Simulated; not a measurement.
# C3H6F2O2Se at 3 levels of theory: results, times and hardware

C3H6F2O2Se (SMILES C[Se](=O)COC(F)F) has 14 atoms, and is taken here as neutral and with spin multiplicity 1. A run at the CCSD(T)/def2-SVP level (160 basis functions) finished in 97 s, on 4 threads of an Arm Neoverse V1. Every run below took under five minutes.

Neighbour distances include: Se–O 1.66 Å, C–Se 1.97 to 2.03 Å, C–F 1.34 to 1.36 Å, C–O 1.39 Å. Single points, run with an electronic-structure code. Each run used 4 threads of an Arm Neoverse V1.
- MP2 (def2-TZVPP, 349 functions; 16 frozen orbitals): 14 s; energy −2867.43167 hartree, correlation energy −1.76494 hartree
- CCSD(T) (def2-SVP, 160 functions; 16 frozen orbitals): 97 s; energy −2866.26031 hartree, correlation energy −1.47687 hartree

No ratio is drawn from the two times, since the runs differ in settings.

Another geometry was used too. Neighbour distances include: Se–O 1.60 Å, C–Se 1.97 to 2.02 Å, C–F 1.33 to 1.36 Å, C–O 1.37 to 1.40 Å. Single point, computed with an electronic-structure code. Settings: def2-SVP (160 functions); no search from other starts. r²SCAN-D4 took 2.5 s on 4 threads of an Arm Neoverse V1. Result: energy −2868.66480 hartree.

The CCSD(T)/def2-SVP run was launched with `dft run input.yaml --threads 4 --pin off --max-ram 7830MiB --events-out events.jsonl --progress --plain --runs-dir runs`.

Each time is the wall time of a single run on a shared host, where other jobs can slow it. The program was a development build of December 2026, and later builds may differ in speed. Unless noted, its times include a search for a lower state from other starts. The results hold for the settings shown, and need not be converged.
